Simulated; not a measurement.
# The cost of calculations on C10H24Ge

C10H24Ge has 35 atoms, and is taken here with a charge of +1 and with spin multiplicity 2. A run at the PBE0-D4/def2-SVP level (292 basis functions) needed 28 s, on 4 threads of an Intel Xeon Platinum 8488C (Sapphire Rapids). Every run below took under a minute.

Neighbour distances: Ge–C 1.98 to 1.99 Å, C–C 1.53 to 1.54 Å, C–H 1.11 Å. Single points, computed with an electronic-structure code. Settings: def2-SVP (292 functions); unrestricted; no search from other starts. Hardware for each run: 4 threads of an Intel Xeon Platinum 8488C (Sapphire Rapids).
- PBE-D4 (started from an earlier run): 9.5 s; energy −2470.81607 hartree
- B97M-V (started from an earlier run): 33 s; energy −2471.27776 hartree
- PBE0-D4: 28 s; energy −2470.94372 hartree

No ratio to PBE-D4 is drawn for B97M-V or PBE0-D4, because of different settings or a start from an earlier run.

The PBE0-D4 run was launched with `dft run in.yaml --threads 4 --pin off --events-out ev --progress --plain --max-ram 6963MiB`.

Times are wall-clock times, each measured once on a shared host, where other jobs can slow it. The times of the program are those of a development build of December 2026. Results belong to these settings; their convergence is not shown here.
